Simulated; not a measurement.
# What HF and r²SCAN cost for C2H3GeN

C2H3GeN has 7 atoms, and is taken here as neutral and with spin multiplicity 1. A run at the r²SCAN-D4/def2-SVP level (89 basis functions) finished in 1.3 s, on 2 threads of an Arm Neoverse V2. Every run below took under ten seconds.

Neighbour distances include: Ge–C 2.19 to 2.24 Å, C–N 1.17 Å, C–C 1.39 Å, Ge–H 1.63 Å. Single points, computed with an electronic-structure code. Hardware for each run: 2 threads of an Arm Neoverse V2.
- r²SCAN-D4 (def2-SVP, 89 functions; no search from other starts): 1.3 s; energy −2209.26326 hartree
- HF (STO-3G, 36 functions): 0.12 s; energy −2181.93420 hartree

No ratio is drawn from the two times, since the runs differ in settings.

The r²SCAN-D4/def2-SVP run was launched with `dft run input.yaml --threads 2 --pin off --max-ram 4350MiB --events-out events.jsonl --progress --plain --runs-dir runs`.

Times are wall-clock times, each measured once on a shared host, where other jobs can slow it. The program was a development build of December 2026, and later builds may differ in speed. Unless noted, its times include a search for a lower state from other starts. The results hold for the settings shown, and need not be converged.
